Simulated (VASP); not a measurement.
# What PBEsol and r²SCAN cost for MnSbSe2S

The system is a crystal of composition MnSbSe2S. A run at the r²SCAN level (10 atoms, 5×5×2 k mesh) finished in 16 min in VASP, with 1 MPI rank on an Intel Xeon 6975P-C (Granite Rapids).

Cell: 10 atoms, space group C2/m, edges of 3.828, 6.600 and 9.585 Å, angles of 88.8°, 90° and 106.9°, 23.17 Å³ per atom. Single points with forces and stress, run with VASP 6.6.1. Settings: plane waves to 520 eV with PAW (Mn_pv, S, Sb, Se); a 5×5×2 k mesh; no spin polarisation. Each run used 1 MPI rank on an Intel Xeon 6975P-C (Granite Rapids).

| Method | Gap (eV) | Pressure (GPa) | Largest force (eV/Å) | Wall time |
| --- | --- | --- | --- | --- |
| PBEsol | none | −4.9 | 3.048 | 2.6 min |
| r²SCAN | none | −2.8 | 2.912 | 16 min |

No cost ratio is given, because of possibly different loads on the hosts. The forces show that the atoms are well away from equilibrium. The time of r²SCAN includes a first step with PBE, which took 2.2 min.

Each step of the r²SCAN run was launched with `mpirun -np 1 vasp_std > vasp.out`.

Times are wall-clock times, each measured once on a host shared with other jobs, which makes it rough. Results belong to these settings; their convergence is not shown here.
